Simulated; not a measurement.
# Zn16O15 at 3 levels of theory: results, times and hardware

The system is a supercell of composition Zn16O15 with a charge of +1 per cell. A run at the HSE06 level (31 atoms, 1×1×1 shifted k mesh) finished in 41 s, on one NVIDIA H100 GPU and 2 threads of an AMD EPYC 7R13 (Zen 3), building on an earlier run.

Cell: 31 atoms, edges of 6.560, 6.560 and 10.588 Å, angles of 90°, 90° and 120°, 12.73 Å³ per atom. Single points with forces, run with an electronic-structure code. Settings: a 1×1×1 shifted k mesh; spin-polarised; total moment held. Each run used one NVIDIA H100 GPU and 2 threads of an AMD EPYC 7R13 (Zen 3).

| Method | Basis | Gap (eV) | Largest force (eV/Å) | Net moment (μB) | Wall time | Notes |
| --- | --- | --- | --- | --- | --- | --- |
| PBE | PAW (an earlier set), 550 eV | 0.59 | 0.023 | 1.00 | 20 s |  |
| r²SCAN | PAW (an earlier set), 500 eV | 0.93 | 0.235 | 1.00 | 19 s |  |
| HSE06 | PAW (an earlier set), 420 eV | 1.55 | 0.318 | 1.00 | 41 s | started from an earlier run; also populations, field gradients and analysis of states |

No ratio to PBE is drawn for r²SCAN or HSE06, since the runs differ in settings. At one k point in this cell, the results of HSE06 may be off.

Each time is the wall time of a single run on a shared host, where other jobs can slow it. Other jobs may have used the GPU too. The program was a development build of December 2026, and later builds may differ in speed. With spin, its times can include a search for a lower state. Gaps lie between the cell's highest filled and lowest empty level on the k mesh. The 1×1×1 mesh is coarse, and a denser one would cost more. The results hold for the settings shown, and need not be converged.
